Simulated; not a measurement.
# How long does r²SCAN take for C5H6BrFS?

C5H6BrFS (SMILES FCC1(Br)CC(=S)C1) has 14 atoms, and is taken here as neutral and with spin multiplicity 1. A run at the r²SCAN-D4/def2-SVP level (164 basis functions) finished in 2.9 s, on 4 threads of an Arm Neoverse V1. Every run below took under ten seconds.

Neighbour distances include: C–Br 1.96 Å, C–S 1.60 Å, C–F 1.37 Å, C–C 1.50 to 1.54 Å. Single points, computed with an electronic-structure code. Hardware for each run: 4 threads of an Arm Neoverse V1.
- r²SCAN-D4 (def2-SVP, 164 functions; no search from other starts): 2.9 s; energy −3265.44205 hartree
- HF (STO-3G, 63 functions): 0.38 s; energy −3226.35205 hartree

No cost ratio is given, since the runs differ in settings.

The r²SCAN-D4/def2-SVP run was launched with `dft run input.yaml --threads 4 --pin off --max-ram 7830MiB --events-out events.jsonl --progress --plain --runs-dir runs`.

Each time is the wall time of a single run on a shared host, where other jobs can slow it. The program was a development build of December 2026, and later builds may differ in speed. Unless noted, its times include a search for a lower state from other starts. Results belong to these settings; their convergence is not shown here.
